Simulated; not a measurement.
# Timings for B4N3: PBE, PBE0 and more

B4N3 has 7 atoms, and is taken here with a charge of +1 and with spin multiplicity 3, which need not be its ground state. A run at the PBE0-D4/def2-TZVP level (217 basis functions) finished in 12 s, on 4 threads of an AMD EPYC 7R43 (Zen 3). Every run below took under a minute.

Neighbour distances: B–N 1.29 to 1.36 Å, B–B 1.65 to 2.07 Å. Single points, computed with an electronic-structure code. Settings: def2-TZVP (217 functions); unrestricted; no search from other starts. Each one ran with 4 threads of an AMD EPYC 7R43 (Zen 3).
- PBE-D4 (started from an earlier run): 6.5 s; energy −263.01602 hartree
- r²SCAN-D4 (started from an earlier run): 16 s; energy −263.19713 hartree
- PBE0-D4: 12 s; energy −263.01373 hartree

No ratio to PBE-D4 is drawn for r²SCAN-D4 or PBE0-D4, because of different settings or a start from an earlier run.

The PBE0-D4 run was launched with `dft run in.yaml --threads 4 --pin off --events-out ev --progress --plain --max-ram 4787MiB`.

Each time is the wall time of a single run on a host shared with other jobs, which makes it rough. The program was a development build of December 2026, and later builds may differ in speed. The results hold for the settings shown, and need not be converged.
